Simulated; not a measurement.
# SiH4OF at 6 levels of theory: results, times and hardware

SiH4OF (SMILES [OH2+][SiH2]F) has 7 atoms, and is taken here with a charge of +1 and with spin multiplicity 1. A run at the CCSD(T)/def2-TZVPP level (160 basis functions) took 28 s, on 2 threads of an Arm Neoverse V1.

Neighbour distances: Si–F 1.56 Å, Si–O 1.82 Å, Si–H 1.46 Å, O–H 0.97 Å. Single points, run with an electronic-structure code. Settings: def2-TZVPP (160 functions). Each one ran with 2 threads of an Arm Neoverse V1.

| Method | Energy (hartree) | Correlation energy (hartree) | HOMO–LUMO gap (eV) | Wall time | Notes |
| --- | --- | --- | --- | --- | --- |
| PBE-D4 | −466.51625 | – | – | 1.7 s |  |
| r²SCAN-D4 | −466.74260 | – | – | 3.3 s |  |
| B3LYP-D4 | −466.87756 | – | – | 2.5 s |  |
| PBE0-D4 | −466.54886 | – | 9.36 | 2.6 s |  |
| ωB97M-V | −466.77394 | – | – | 7.0 s |  |
| CCSD(T) | −466.12983 | −0.64794 | – | 28 s | 7 frozen orbitals |

On like hardware and at like settings, r²SCAN-D4 took about 1.9 times as long as PBE-D4, ωB97M-V about 4.1 times and CCSD(T) about 16 times.

The CCSD(T) run was launched with `dft run in.yaml --threads 2 --pin off --events-out ev --progress --plain --max-ram 4352MiB`.

Each time is the wall time of a single run on a host shared with other jobs, which makes it rough. The times of the program are those of a development build of December 2026. Unless noted, its times include a search for a lower state from other starts. The results hold for the settings shown, and need not be converged.
